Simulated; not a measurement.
# Si2H5SF at 11 levels of theory: results, times and hardware

Si2H5SF (SMILES F[SiH2][SiH2]S) has 9 atoms, and is taken here as neutral and with spin multiplicity 1. A run at the CCSD(T)/def2-TZVPP level (227 basis functions) took 1.9 min, on 2 threads of an Arm Neoverse V1.

Neighbour distances include: Si–S 2.14 Å, Si–Si 2.34 Å, Si–F 1.61 Å, S–H 1.34 Å. Single points, run with an electronic-structure code. Each one ran with 2 threads of an Arm Neoverse V1.

| Method | Basis | Energy (hartree) | Correlation energy (hartree) | HOMO–LUMO gap (eV) | Dipole (D) | Wall time | Notes |
| --- | --- | --- | --- | --- | --- | --- | --- |
| BLYP-D4 | def2-TZVPP (227 functions) | −1080.17748 | – | 4.40 | – | 3.0 s |  |
| revPBE-D4 | def2-TZVPP (227 functions) | −1079.97514 | – | 4.45 | – | 3.0 s |  |
| B97M-V | def2-TZVPP (227 functions) | −1079.90155 | – | 4.90 | – | 14 s |  |
| r²SCAN-D4 | def2-TZVPP (227 functions) | −1080.06573 | – | 4.94 | 1.10 | 7.5 s | also forces |
| HSE06-D4 | def2-TZVPP (227 functions) | −1079.68578 | – | 5.64 | – | 5.0 s |  |
| PBE0-D4 | def2-TZVPP (227 functions) | −1079.71122 | – | 6.41 | – | 4.7 s |  |
| r²SCANh-D4 | def2-TZVPP (227 functions) | −1080.05576 | – | 5.67 | – | 8.0 s |  |
| PBE-QIDH | def2-TZVPP (227 functions) | −1079.43869 | – | – | – | 8.0 s | 16 frozen orbitals |
| MP2 | def2-QZVPP (417 functions) | −1078.68294 | −0.73339 | – | – | 26 s | 16 frozen orbitals |
| RPA@PBE | def2-TZVPP (227 functions) | −1079.01777 | −1.16413 | – | – | 7.0 s | 16 frozen orbitals |
| CCSD(T) | def2-TZVPP (227 functions) | −1078.66831 | −0.75314 | – | – | 1.9 min | 16 frozen orbitals |

At the same numerical settings on the same kind of machine, PBE-QIDH/def2-TZVPP took about 2.7 times as long as BLYP-D4/def2-TZVPP, RPA@PBE/def2-TZVPP about 2.3 times and CCSD(T)/def2-TZVPP about 38 times. No ratio to BLYP-D4/def2-TZVPP is drawn for r²SCAN-D4/def2-TZVPP or MP2/def2-QZVPP, since the runs differ in settings.

The CCSD(T)/def2-TZVPP run was launched with `dft run in.yaml --threads 2 --pin off --events-out ev --progress --plain --max-ram 4352MiB`.

Times are wall-clock times, each measured once on a shared host, where other jobs can slow it. The program was a development build of December 2026, and later builds may differ in speed. Unless noted, its times include a search for a lower state from other starts. Results belong to these settings; their convergence is not shown here.
